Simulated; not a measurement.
The cost of calculations on C3H7NOS

C3H7NOS (SMILES CC1(O)NCS1) has 13 atoms, and is taken here as neutral and with spin multiplicity 1. A run at the CCSD(T)/def2-TZVPP level (295 basis functions) needed 4.3 s, on one NVIDIA H100 GPU and 2 threads of an AMD EPYC 7R13 (Zen 3). Every run below took under ten seconds.

Neighbour distances include: C–S 1.82 to 1.87 Å, C–O 1.38 Å, C–N 1.46 Å, C–C 1.51 Å. Single points, run with an electronic-structure code. Each run used one NVIDIA H100 GPU and 2 threads of an AMD EPYC 7R13 (Zen 3).

Method     Basis                       Energy (hartree)  Correlation energy (hartree)  HOMO–LUMO gap (eV)  Dipole (D)  Wall time  Notes
PBE-D4     def2-TZVPP (295 functions)  −646.33213        –                             4.19                2.15        2.0 s      also forces
r²SCAN-D4  def2-TZVPP (295 functions)  −646.62804        –                             4.64                2.25        2.9 s      also forces
B3LYP-D4   def2-TZVPP (295 functions)  −646.82628        –                             5.96                2.21        2.6 s      also forces
PBE0-D4    def2-TZVPP (295 functions)  −646.37972        –                             6.46                –           1.8 s
ωB97X-V    def2-TZVPP (295 functions)  −646.65810        –                             11.07               –           2.2 s
B2PLYP     def2-TZVPP (295 functions)  −646.46069        –                             –                   –           2.9 s      10 frozen orbitals
MP2        def2-QZVPP (565 functions)  −645.83906        −1.21413                      –                   –           3.5 s      10 frozen orbitals
CCSD(T)    def2-TZVPP (295 functions)  −645.82724        −1.22493                      –                   –           4.3 s      10 frozen orbitals

No ratio to PBE-D4/def2-TZVPP is drawn for the higher levels, because of different settings or a GPU on a shared host.

The CCSD(T)/def2-TZVPP run was launched with:
    dft run in.yaml --threads 2 --pin off --events-out ev --progress --plain --max-ram 22528MiB --backend cuda --devices 0, --max-vram 18GiB

Times are wall-clock times, each measured once on a shared host, where other jobs can slow it. Other jobs may have used the GPU too. The program was a development build of December 2026, and later builds may differ in speed. Unless noted, its times include a search for a lower state from other starts. Results belong to these settings; their convergence is not shown here.
